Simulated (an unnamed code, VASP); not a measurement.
# Cs2SnSb2: PBEsol and r²SCAN

The system is a crystal of composition Cs2SnSb2. A relaxation of cell and atoms at the r²SCAN+rVV10 level (5 atoms, 8×8×8 k mesh) needed 2.5 min in the unnamed code, on 2 threads of an Arm Neoverse V1.

Starting cell: 5 atoms, space group I4/mmm, edges of 12.324 Å, angles of 160.5°, 160.5° and 27.7°, 41.62 Å³ per atom. Relaxation of cell and atoms, computed with the unnamed code. Settings: plane waves to 500 eV with PAW; an 8×8×8 k mesh; no spin polarisation. r²SCAN+rVV10 took 2.5 min on 2 threads of an Arm Neoverse V1. Result: relaxed volume 42.68 Å³/atom, no gap.

The cell is the same as at the start above. Single point with forces and stress, computed with VASP 6.6.1. Settings: plane waves to 500 eV with PAW (Cs_sv, Sb, Sn_d); a 6×6×6 k mesh; no spin polarisation; PBEsol. Result: no gap, pressure 0.1 GPa, largest force 0.005 eV/Å.

The r²SCAN+rVV10 run was launched with `dft run input.yaml --threads 2 --pin off --max-ram 2211MiB --backend cpu --events-out ev --progress --plain --runs-dir out`.

Times are wall-clock times, each measured once on a host shared with other jobs, which makes it rough. The times of the unnamed code are those of a development build of December 2026. The results hold for the settings shown, and need not be converged.
